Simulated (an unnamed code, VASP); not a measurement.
# The cost of calculations on CoS

The system is a crystal of composition CoS. A run at the r²SCAN+U level (4 atoms, 5×5×4 k mesh) finished in 3.2 min in VASP, with 1 MPI rank on an Intel Xeon Platinum 8559C (Emerald Rapids).

Cell: 8 atoms, space group P4_2/mmc, edges of 4.169, 4.169 and 10.381 Å, angles of 90°, 22.56 Å³ per atom. Single point with forces, stress and populations, computed with the unnamed code. Settings: plane waves to 420 eV with PAW; a 5×5×2 k mesh; spin-polarised; PBE+U (U = 6 eV on Co). Result: no gap, pressure −5.2 GPa, largest force 0.008 eV/Å.

Another cell: 4 atoms, space group P4_2/mmc, edges of 4.169, 4.169 and 5.191 Å, angles of 90°, 22.56 Å³ per atom. Single point with forces, stress and populations, computed with VASP 6.6.1. Settings: plane waves to 660 eV with PAW (Co, S); a 5×5×4 k mesh; spin-polarised. r²SCAN+U (U = 3 eV on Co) took 3.2 min with 1 MPI rank on an Intel Xeon Platinum 8559C (Emerald Rapids). Result: no gap, pressure −7.6 GPa.

The time of r²SCAN+U includes a first step with PBE, which took 65 s.

Each step of the r²SCAN+U run was launched with `mpirun -np 1 vasp_std > vasp.out`.

Times are wall-clock times, each measured once on a host shared with other jobs, which makes it rough. The unnamed code was a development build of December 2026. Results belong to these settings; their convergence is not shown here.
